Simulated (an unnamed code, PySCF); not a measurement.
# What CCSD(T) cost for C3H7PSi

C3H7PSi (SMILES C[SiH](C)C#P) has 12 atoms, and is taken here as neutral and with spin multiplicity 1. A run at the CCSD(T)/def2-SVP level (113 basis functions) finished in 9.6 s in the unnamed code, on 2 threads of an Intel Xeon Platinum 8488C (Sapphire Rapids).

Neighbour distances: C–P 1.55 Å, Si–C 1.86 to 1.89 Å, Si–H 1.49 Å, C–H 1.10 Å. Single points, run with the unnamed code. Each run used 2 threads of an Intel Xeon Platinum 8488C (Sapphire Rapids).

| Method | Basis | Energy (hartree) | Correlation energy (hartree) | HOMO–LUMO gap (eV) | Dipole (D) | Wall time | Notes |
| --- | --- | --- | --- | --- | --- | --- | --- |
| PBE0 | def2-TZVPD (260 functions) | −749.01915 | – | 6.13 | 1.11 | 14 s | also forces |
| MP2 | def2-TZVPP (275 functions) | −748.17411 | −0.77502 | – | – | 12 s | 13 frozen orbitals |
| CCSD(T) | def2-SVP (113 functions) | −747.76027 | −0.71317 | – | – | 9.6 s | 13 frozen orbitals |

No ratio to PBE0/def2-TZVPD is drawn for MP2/def2-TZVPP or CCSD(T)/def2-SVP, since the runs differ in settings.

Another geometry was used too. Neighbour distances: C–P 1.56 Å, Si–C 1.85 to 1.90 Å, Si–H 1.47 Å, C–H 1.09 Å. Single points with forces, run with PySCF 2.14.0. Each one ran with 1 thread of an Intel Xeon at 2.5 GHz (Skylake/Cascade Lake).

| Method | Basis | Energy (hartree) | Correlation energy (hartree) | HOMO–LUMO gap (eV) | Dipole (D) | Notes |
| --- | --- | --- | --- | --- | --- | --- |
| SVWN5 | 6-31G** (113 functions) | −745.77022 | – | 4.28 | 1.66 |  |
| HF | def2-SVP (113 functions) | −747.04627 | – | 12.06 | 0.85 |  |
| PBE0 | def2-SVP (113 functions) | −748.66945 | – | 6.26 | 1.15 |  |
| MP2 | def2-SVP (113 functions) | −747.67713 | −0.63086 | – | – | 13 frozen orbitals |

No ratio to SVWN5/6-31G** is drawn for PBE0/def2-SVP or MP2/def2-SVP, since the runs differ in settings. A busy host probably lengthened the run of MP2/def2-SVP.

The CCSD(T)/def2-SVP run was launched with `dft run input.yaml --threads 2 --pin off --max-ram 4350MiB --events-out events.jsonl --progress --plain --runs-dir runs`.

Times are wall-clock times, each measured once on a host shared with other jobs, which makes it rough. The times of the unnamed code are those of a development build of December 2026. Unless noted, its times include a search for a lower state from other starts. Results belong to these settings; their convergence is not shown here.
